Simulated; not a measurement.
# The cost of calculations on TiNH4OCl3

TiNH4OCl3 has 10 atoms, and is taken here as neutral and with spin multiplicity 1. A geometry optimisation at the PBE0/def2-SVP level (133 basis functions) finished in 86 s, on 4 threads of an Arm Neoverse V1. Every run below took under five minutes.

Neighbour distances at the start: Ti–Cl 2.17 to 2.18 Å, Ti–O 1.86 Å, O–H 0.97 Å, N–H 1.02 to 1.04 Å. No bond of normal length joins TiHOCl3 and NH3, which come within 2.21 Å. Geometry optimisation, run with an electronic-structure code. Settings: def2-SVP (133 functions). PBE0 took 86 s on 4 threads of an Arm Neoverse V1. Result: energy −2361.29285 hartree, dipole 5.08 D.

Neighbour distances at the start: Ti–Cl 2.18 to 2.20 Å, Ti–O 1.87 Å, O–H 0.98 Å, N–H 1.03 to 1.04 Å. No bond of normal length joins TiHOCl3 and NH3, which come within 2.21 Å. Geometry optimisation, computed with an electronic-structure code. Settings: def2-SVP (133 functions). PBE-D4 took 29 s on 4 threads of an Arm Neoverse V2. Result: energy −2361.18642 hartree, dipole 4.72 D.

The PBE0 run was launched with `dft run input.yaml --threads 4 --pin off --max-ram 5120MiB --backend cpu --events-out ev --progress --plain --runs-dir out`.

Each time is the wall time of a single run on a host shared with other jobs, which makes it rough. The times of the program are those of a development build of December 2026. Unless noted, its times include a search for a lower state from other starts. Results belong to these settings; their convergence is not shown here.
